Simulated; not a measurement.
BSi127 at 2 levels of theory: results, times and hardware

The system is a supercell of composition BSi127 with a charge of +2 per cell. A run at the r²SCAN level (128 atoms, 1×1×1 shifted k mesh) took 19 s, on one NVIDIA GB200 GPU and 8 threads of an Arm Neoverse V2. Every run below took under a minute.

Cell: 128 atoms, edges of 15.366 Å, angles of 60°, 20.04 Å³ per atom. Single point with forces, populations and analysis of states, computed with an electronic-structure code. Settings: plane waves to 500 eV with PAW; a 1×1×1 shifted k mesh; spin-polarised; symmetry off. r²SCAN took 19 s on one NVIDIA GB200 GPU and 8 threads of an Arm Neoverse V2. Result: gap 0.02 eV, largest force 0.136 eV/Å, net moment 0.38 μB.

Starting cell: 128 atoms, edges of 15.366 Å, angles of 60°, 20.04 Å³ per atom. Its atoms' positions may differ from those above. Relaxation of the atoms, computed with an electronic-structure code. Further output: populations. Settings: plane waves to 420 eV with PAW; a 1×1×1 shifted k mesh; spin-polarised; symmetry off. PBEsol took 7.8 s on one NVIDIA GB200 GPU and 8 threads of an Arm Neoverse V2. Result: no gap.

The r²SCAN run was launched with:
    dft run in.yaml --threads 8 --pin off --max-ram 118750MiB --runs-dir r --events-out ev --progress --plain --backend cuda --devices 0, --max-vram 170GiB

Times are wall-clock times, each measured once on a host shared with other jobs, which makes it rough. Other jobs may have used the GPU too. The program was a development build of December 2026, and later builds may differ in speed. With spin, its times can include a search for a lower state. Gaps lie between the cell's highest filled and lowest empty level on the k mesh. The 1×1×1 mesh is coarse, and a denser one would cost more. Some runs may not have reached the lowest state. The results hold for the settings shown, and need not be converged.
